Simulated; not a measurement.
C2FSe: results and run times by method

C2FSe (SMILES FC1=[C][Se]1) has 4 atoms, and is taken here as neutral and with spin multiplicity 2. A run at the CCSD(T)/def2-SVP level (74 basis functions) needed 31 s, on 1 thread of an AMD EPYC (Zen 3).

Neighbour distances: C–Se 1.85 to 2.13 Å, C–F 1.30 Å, C–C 1.34 Å. Single points, run with an electronic-structure code. Settings: unrestricted. Each one ran with 1 thread of an AMD EPYC (Zen 3).

Method   Basis                       Energy (hartree)  Correlation energy (hartree)  Dipole (D)  Wall time  Notes
PBE0     def2-TZVPD (171 functions)  −2577.05176       –                             2.14        35 s       also forces
MP2      def2-TZVPP (141 functions)  −2575.71990       −0.78883                      –           29 s       12 frozen orbitals
CCSD(T)  def2-SVP (74 functions)     −2575.09525       −0.68384                      –           31 s       12 frozen orbitals

No ratio to PBE0/def2-TZVPD is drawn for MP2/def2-TZVPP or CCSD(T)/def2-SVP, since the runs differ in settings.

Another geometry was used too. Neighbour distances: C–Se 1.91 to 2.01 Å, C–F 1.30 Å, C–C 1.31 Å. Single point, computed with an electronic-structure code. Settings: def2-SVP (74 functions); unrestricted; no search from other starts. r²SCAN-D4 took 8.8 s on 1 thread of an AMD EPYC (Zen 3). Result: energy −2576.92175 hartree.

The CCSD(T)/def2-SVP run was launched with:
    dft run input.yaml --threads 1 --pin off --max-ram 2610MiB --events-out events.jsonl --progress --plain --runs-dir runs

Each time is the wall time of a single run on a shared host, where other jobs can slow it. The times of the program are those of a development build of December 2026. Unless noted, its times include a search for a lower state from other starts. The results hold for the settings shown, and need not be converged.
